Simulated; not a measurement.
# Timings for H2O2: PBE, CCSDT(Q) and more

H2O2 has 4 atoms, and is taken here as neutral and with spin multiplicity 1. A run at the CCSDT(Q)/cc-pVDZ level (38 basis functions) finished in 29 s, on 1 thread of an Arm Neoverse V2.

Neighbour distances: O–H 0.97 Å. No bond of normal length joins HO and HO, which come within 1.88 Å. Single points, computed with an electronic-structure code. Settings: cc-pVDZ (38 functions). Each one ran with 1 thread of an Arm Neoverse V2.

| Method | Energy (hartree) | Correlation energy (hartree) | Wall time | Notes |
| --- | --- | --- | --- | --- |
| PBE | −151.35720 | – | 1.8 s | unrestricted |
| r²SCAN | −151.43535 | – | 7.0 s | unrestricted |
| HF | −150.78288 | – | 0.42 s | unrestricted |
| B3LYP | −151.50583 | – | 2.7 s | unrestricted |
| PBE0 | −151.34132 | – | 2.5 s | unrestricted |
| ωB97M-V | −151.44980 | – | 8.0 s | unrestricted |
| B2PLYP | −151.36680 | – | 2.9 s | 2 frozen orbitals; unrestricted |
| MP2 | −151.13540 | −0.42542 | 0.21 s | no frozen orbitals; unrestricted; no search from other starts |
| RPA@PBE | −151.31924 | −0.62940 | 2.7 s | 2 frozen orbitals; unrestricted |
| SC-NEVPT2(2,5) | −151.13248 | – | 0.42 s | frozen core; no search from other starts |
| CCSD(T) | −151.15741 | −0.37454 | 1.8 s | 2 frozen orbitals; unrestricted |
| CCSDT(Q) | −151.16710 | −0.38422 | 29 s | 2 frozen orbitals; unrestricted |

No ratio to PBE is drawn for the higher levels, because of different settings or searches for a lower state. ⟨S²⟩ of the unrestricted determinant reaches 0.82, against 0.00 for a pure spin state. CCSDT(Q) lies 9.69 millihartree below CCSD(T). The T1 diagnostic reaches 0.090, so coupled cluster is less dependable here than usual.

The CCSDT(Q) run was launched with `dft run in.yaml --threads 1 --pin off --events-out ev --progress --plain --max-ram 2393MiB`.

Each time is the wall time of a single run on a shared host, where other jobs can slow it. The times of the program are those of a development build of December 2026. Unless noted, its times include a search for a lower state from other starts. Results belong to these settings; their convergence is not shown here.
